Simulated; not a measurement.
# How long does r²SCAN take for AlSiH3SeF?

AlSiH3SeF has 7 atoms, and is taken here as neutral and with spin multiplicity 2. A run at the r²SCAN-D4/def2-SVP level (97 basis functions) took 3.0 s, on 2 threads of an Arm Neoverse V2. Every run below took under ten seconds.

Neighbour distances include: Si–Se 2.30 Å, Al–Se 2.39 Å, Al–Si 2.54 Å, Al–F 1.65 Å. Single points, computed with an electronic-structure code. Settings: unrestricted. Each run used 2 threads of an Arm Neoverse V2.

| Method | Basis | Energy (hartree) | Wall time | Notes |
| --- | --- | --- | --- | --- |
| r²SCAN-D4 | def2-SVP (97 functions) | −3034.56726 | 3.0 s | no search from other starts |
| HF | STO-3G (44 functions) | −2998.01067 | 0.46 s |  |

No cost ratio is given, since the runs differ in settings.

The r²SCAN-D4/def2-SVP run was launched with `dft run input.yaml --threads 2 --pin off --max-ram 4350MiB --events-out events.jsonl --progress --plain --runs-dir runs`.

Each time is the wall time of a single run on a shared host, where other jobs can slow it. The program was a development build of December 2026, and later builds may differ in speed. Unless noted, its times include a search for a lower state from other starts. The results hold for the settings shown, and need not be converged.
